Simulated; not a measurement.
# Timings for ZnSiNH5S: HF and r²SCAN

ZnSiNH5S (SMILES [NH2+]1[SiH2][S][ZnH-]1) has 9 atoms, and is taken here as neutral and with spin multiplicity 1. A run at the r²SCAN-D4/def2-SVP level (106 basis functions) needed 2.5 s, on 2 threads of an Arm Neoverse V1. Every run below took under ten seconds.

Neighbour distances include: Zn–S 2.30 Å, Zn–N 2.24 Å, Si–S 2.09 Å, Si–N 1.81 Å. Single points, run with an electronic-structure code. Each run used 2 threads of an Arm Neoverse V1.

| Method | Basis | Energy (hartree) | Wall time | Notes |
| --- | --- | --- | --- | --- |
| r²SCAN-D4 | def2-SVP (106 functions) | −2524.31410 | 2.5 s | no search from other starts |
| HF | STO-3G (46 functions) | −2492.67574 | 1.6 s |  |

No cost ratio is given, since the runs differ in settings.

The r²SCAN-D4/def2-SVP run was launched with `dft run input.yaml --threads 2 --pin off --max-ram 4350MiB --events-out events.jsonl --progress --plain --runs-dir runs`.

Each time is the wall time of a single run on a shared host, where other jobs can slow it. The times of the program are those of a development build of December 2026. Unless noted, its times include a search for a lower state from other starts. Results belong to these settings; their convergence is not shown here.
